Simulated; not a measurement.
What PBEsol and HSE06 cost for In5Ga3As8

The system is a periodic cell of composition In5Ga3As8. A run at the HSE06 level (64 atoms, 1×1×1 shifted k mesh) needed 45 s, on one NVIDIA GB200 GPU and 8 threads of an Arm Neoverse V2. Every run below took under a minute.

Cell: 64 atoms, space group P1, edges of 11.849 Å, angles of 90°, 25.99 Å³ per atom. Single point with forces, populations and analysis of states, computed with an electronic-structure code. Settings: plane waves to 420 eV with PAW; a 1×1×1 shifted k mesh; no spin polarisation; symmetry off. HSE06 took 45 s on one NVIDIA GB200 GPU and 8 threads of an Arm Neoverse V2. Result: largest force 0.060 eV/Å.

At one k point in this cell, the results of HSE06 may be off.

Starting cell: 64 atoms, space group P1, edges of 11.850 Å, angles of 90°, 26.00 Å³ per atom. Relaxation of the atoms and part of the cell, run with an electronic-structure code. Further output: populations. Settings: plane waves to 420 eV with PAW; a 1×1×1 shifted k mesh; no spin polarisation; symmetry off. PBEsol took 6.7 s on one NVIDIA GB200 GPU and 8 threads of an Arm Neoverse V2. Result: relaxed volume 25.99 Å³/atom, gap 1.07 eV.

The HSE06 run was launched with:
    dft run in.yaml --threads 8 --pin off --max-ram 118750MiB --runs-dir r --events-out ev --progress --plain --backend cuda --devices 0, --max-vram 170GiB

Each time is the wall time of a single run on a shared host, where other jobs can slow it. Other jobs may have used the GPU too. The times of the program are those of a development build of December 2026. Gaps are read on the k mesh, which can miss the band edges. The results hold for the settings shown, and need not be converged.
